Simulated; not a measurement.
# Timings for C5H7BS: HF and r²SCAN

C5H7BS (SMILES CC1=C(S)BC=C1) has 14 atoms, and is taken here as neutral and with spin multiplicity 1. A run at the r²SCAN-D4/def2-SVP level (137 basis functions) finished in 2.3 s, on 2 threads of an Intel Xeon Platinum 8488C (Sapphire Rapids). Every run below took under ten seconds.

Neighbour distances include: C–S 1.76 Å, C–C 1.34 to 1.49 Å, B–C 1.56 to 1.57 Å, S–H 1.33 Å. Single points, computed with an electronic-structure code. Each one ran with 2 threads of an Intel Xeon Platinum 8488C (Sapphire Rapids).

| Method | Basis | Energy (hartree) | HOMO–LUMO gap (eV) | Wall time | Notes |
| --- | --- | --- | --- | --- | --- |
| r²SCAN-D4 | def2-SVP (137 functions) | −617.28283 | 1.25 | 2.3 s | no search from other starts |
| HF | STO-3G (46 functions) | −608.58675 | – | 0.28 s |  |

No cost ratio is given, since the runs differ in settings.

The r²SCAN-D4/def2-SVP run was launched with `dft run input.yaml --threads 2 --pin off --max-ram 5220MiB --events-out events.jsonl --progress --plain --runs-dir runs`.

Each time is the wall time of a single run on a host shared with other jobs, which makes it rough. The times of the program are those of a development build of December 2026. Unless noted, its times include a search for a lower state from other starts. Results belong to these settings; their convergence is not shown here.
